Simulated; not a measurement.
# Timings for Si3H3Cl: HF and r²SCAN

Si3H3Cl (SMILES [SiH+]=[SiH][SiH]Cl) has 7 atoms, and is taken here with a charge of +1 and with spin multiplicity 2. A run at the r²SCAN-D4/def2-SVP level (87 basis functions) needed 4.2 s, on 2 threads of an AMD EPYC 7R43 (Zen 3). Every run below took under ten seconds.

Neighbour distances: Si–Cl 1.99 Å, Si–Si 2.27 to 2.30 Å, Si–H 1.47 to 1.50 Å. Single points, run with an electronic-structure code. Settings: unrestricted. Hardware for each run: 2 threads of an AMD EPYC 7R43 (Zen 3).
- r²SCAN-D4 (def2-SVP, 87 functions; no search from other starts): 4.2 s; energy −1329.59255 hartree
- HF (STO-3G, 39 functions): 1.8 s; energy −1312.88650 hartree

No cost ratio is given, since the runs differ in settings. ⟨S²⟩ of the unrestricted determinant reaches 0.92, against 0.75 for a pure spin state.

The r²SCAN-D4/def2-SVP run was launched with `dft run input.yaml --threads 2 --pin off --max-ram 4350MiB --events-out events.jsonl --progress --plain --runs-dir runs`.

Times are wall-clock times, each measured once on a shared host, where other jobs can slow it. The program was a development build of December 2026, and later builds may differ in speed. Unless noted, its times include a search for a lower state from other starts. Results belong to these settings; their convergence is not shown here.
